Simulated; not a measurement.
# Sc3Ga13N16 at 2 levels of theory: results, times and hardware

The system is a periodic cell of composition Sc3Ga13N16. A run at the r²SCAN level (96 atoms, 1×1×1 shifted k mesh) finished in 20 s, on one NVIDIA H100 GPU and 4 threads of an AMD EPYC 7R13 (Zen 3). Every run below took under a minute.

Cell: 96 atoms, space group P1, edges of 9.743, 11.247 and 10.395 Å, angles of 90°, 11.87 Å³ per atom. Single point with forces, populations and analysis of states, run with an electronic-structure code. Settings: plane waves to 500 eV with PAW; a 1×1×1 shifted k mesh; no spin polarisation; symmetry off. r²SCAN took 20 s on one NVIDIA H100 GPU and 4 threads of an AMD EPYC 7R13 (Zen 3). Result: gap 3.76 eV, largest force 0.167 eV/Å.

Starting cell: 96 atoms, space group P1, edges of 9.838, 11.360 and 10.093 Å, angles of 90°, 11.75 Å³ per atom. Relaxation of the atoms and part of the cell, computed with an electronic-structure code. Further output: populations. Settings: plane waves to 420 eV with PAW; a 1×1×1 shifted k mesh; no spin polarisation; symmetry off. PBEsol took 41 s on one NVIDIA H100 GPU and 4 threads of an AMD EPYC 7R13 (Zen 3). Result: relaxed volume 11.87 Å³/atom, gap 3.28 eV.

The r²SCAN run was launched with `dft run in.yaml --threads 4 --pin off --max-ram 61750MiB --runs-dir r --events-out ev --progress --plain --backend cuda --devices 0, --max-vram 37GiB`.

Times are wall-clock times, each measured once on a shared host, where other jobs can slow it. Other jobs may have used the GPU too. The program was a development build of December 2026, and later builds may differ in speed. Gaps are read on the k mesh, which can miss the band edges. The results hold for the settings shown, and need not be converged.
